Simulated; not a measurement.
# The cost of calculations on Ge9Si7

The system is a periodic cell of composition Ge9Si7. A run at the HSE06 level (128 atoms, 1×1×1 k mesh) took 2.0 min, on one NVIDIA GB200 GPU and 8 threads of an Arm Neoverse V2. Every run below took under five minutes.

Cell: 128 atoms, space group P1, edges of 15.721 Å, angles of 60°, 21.47 Å³ per atom. Single points with forces, populations and analysis of states, run with an electronic-structure code. Settings: a 1×1×1 k mesh; no spin polarisation. Hardware for each run: one NVIDIA GB200 GPU and 8 threads of an Arm Neoverse V2.

| Method | Basis | Gap (eV) | Largest force (eV/Å) | Wall time |
| --- | --- | --- | --- | --- |
| r²SCAN | PAW, 500 eV | 0.75 | 0.099 | 9.5 s |
| HSE06 | PAW, 420 eV | 1.15 | 0.097 | 2.0 min |

No cost ratio is given, since the runs differ in settings.

The HSE06 run was launched with `dft run in.yaml --threads 8 --pin off --max-ram 118750MiB --runs-dir r --events-out ev --progress --plain --backend cuda --devices 0, --max-vram 170GiB`.

Each time is the wall time of a single run on a host shared with other jobs, which makes it rough. Other jobs may have used the GPU too. The program was a development build of December 2026, and later builds may differ in speed. Gaps are read on the k mesh, which can miss the band edges. The results hold for the settings shown, and need not be converged.
